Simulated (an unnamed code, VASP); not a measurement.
CdZn3Se4: PBEsol and r²SCAN

The system is a crystal of composition CdZn3Se4. A relaxation of cell and atoms at the r²SCAN+rVV10 level (8 atoms, 4×4×4 k mesh) finished in 30 min in VASP, with 1 MPI rank on an AMD EPYC (Zen 3).

Starting cell: 8 atoms, space group Pm-3m, edges of 5.374 Å, angles of 90°, 19.39 Å³ per atom. Relaxation of cell and atoms, computed with VASP 6.6.1. Settings: plane waves to 550 eV with PAW (Cd, Se, Zn); a 4×4×4 k mesh; no spin polarisation. r²SCAN+rVV10 took 30 min with 1 MPI rank on an AMD EPYC (Zen 3). Result: relaxed volume 19.79 Å³/atom, no gap.

The time of r²SCAN+rVV10 includes a first relaxation with PBE, which took 4.1 min.

Starting cell: 8 atoms, edges of 5.371, 5.310 and 5.383 Å, angles of 92.1°, 89° and 90°, 19.17 Å³ per atom. Relaxation of cell and atoms, run with the unnamed code. Settings: plane waves to 420 eV with PAW; a 4×4×4 k mesh; no spin polarisation; PBEsol. Result: relaxed volume 19.40 Å³/atom, no gap.

Each step of the r²SCAN+rVV10 run was launched with:
    mpirun -np 1 vasp_std > vasp.out

Times are wall-clock times, each measured once on a shared host, where other jobs can slow it. Results belong to these settings; their convergence is not shown here.
